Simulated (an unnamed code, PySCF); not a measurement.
# The cost of calculations on C3H5BrClF

C3H5BrClF (SMILES CC(F)C(Cl)Br) has 11 atoms, and is taken here as neutral and with spin multiplicity 1. A run at the CCSD(T)/def2-SVP level (131 basis functions) took 19 s in the unnamed code, on 4 threads of an Arm Neoverse V1.

Neighbour distances include: C–Br 1.95 Å, C–Cl 1.78 Å, C–F 1.38 Å, C–C 1.51 to 1.53 Å. Single points, computed with the unnamed code. Hardware for each run: 4 threads of an Arm Neoverse V1.

| Method | Basis | Energy (hartree) | Correlation energy (hartree) | Wall time | Notes |
| --- | --- | --- | --- | --- | --- |
| MP2 | def2-TZVPP (284 functions) | −3249.19340 | −1.23199 | 6.3 s | 18 frozen orbitals |
| CCSD(T) | def2-SVP (131 functions) | −3248.27808 | −1.04712 | 19 s | 18 frozen orbitals |

No cost ratio is given, since the runs differ in settings.

Another geometry was used too. Neighbour distances include: C–Br 1.94 Å, C–Cl 1.78 Å, C–F 1.38 Å, C–C 1.52 to 1.53 Å. TDDFT calculation with polarisability, computed with PySCF 2.14.0 (with in-house routines). Settings: def2-SVPD (191 functions); density fitting; PBE0 (6 singlets and 2 triplets). Result: lowest singlet excitation 5.94 eV, HOMO–LUMO gap 7.46 eV.

Neighbour distances include: C–Br 1.94 Å, C–Cl 1.78 Å, C–F 1.38 Å, C–C 1.52 to 1.53 Å. Single point, run with the unnamed code. Settings: def2-SVP (131 functions); no search from other starts. r²SCAN-D4 took 1.7 s on 4 threads of an Arm Neoverse V1. Result: energy −3250.75341 hartree.

The CCSD(T)/def2-SVP run was launched with `dft run input.yaml --threads 4 --pin off --max-ram 7830MiB --events-out events.jsonl --progress --plain --runs-dir runs`.

Each time is the wall time of a single run on a host shared with other jobs, which makes it rough. The times of the unnamed code are those of a development build of December 2026. Unless noted, its times include a search for a lower state from other starts. Results belong to these settings; their convergence is not shown here.
